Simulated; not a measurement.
# SiH2OCl: results and run times by method

SiH2OCl has 5 atoms, and is taken here with a charge of +1 and with spin multiplicity 1. A run at the CCSD(T)/def2-TZVPP level (143 basis functions) finished in 13 s, on 2 threads of an Arm Neoverse V1. Every run below took under a minute.

Neighbour distances: Si–Cl 1.95 Å, O–H 0.96 Å. No bond of normal length joins H2O and SiCl, which come within 2.82 Å. Single points, computed with an electronic-structure code. Settings: def2-TZVPP (143 functions). Each run used 2 threads of an Arm Neoverse V1.
- PBE-D4: 1.2 s; energy −825.47839 hartree
- r²SCAN-D4: 2.8 s; energy −825.78807 hartree
- B3LYP-D4: 1.6 s; energy −825.93232 hartree
- PBE0-D4: 1.6 s; energy −825.53498 hartree, HOMO–LUMO gap 3.47 eV
- ωB97M-V: 5.5 s; energy −825.83217 hartree
- CCSD(T) (11 frozen orbitals): 13 s; energy −824.83192 hartree, correlation energy −0.57503 hartree

With matching settings and hardware, r²SCAN-D4 took about 2.3 times as long as PBE-D4, ωB97M-V about 4.6 times and CCSD(T) about 10 times.

The CCSD(T) run was launched with `dft run in.yaml --threads 2 --pin off --events-out ev --progress --plain --max-ram 4352MiB`.

Times are wall-clock times, each measured once on a shared host, where other jobs can slow it. The times of the program are those of a development build of December 2026. Unless noted, its times include a search for a lower state from other starts. The results hold for the settings shown, and need not be converged.
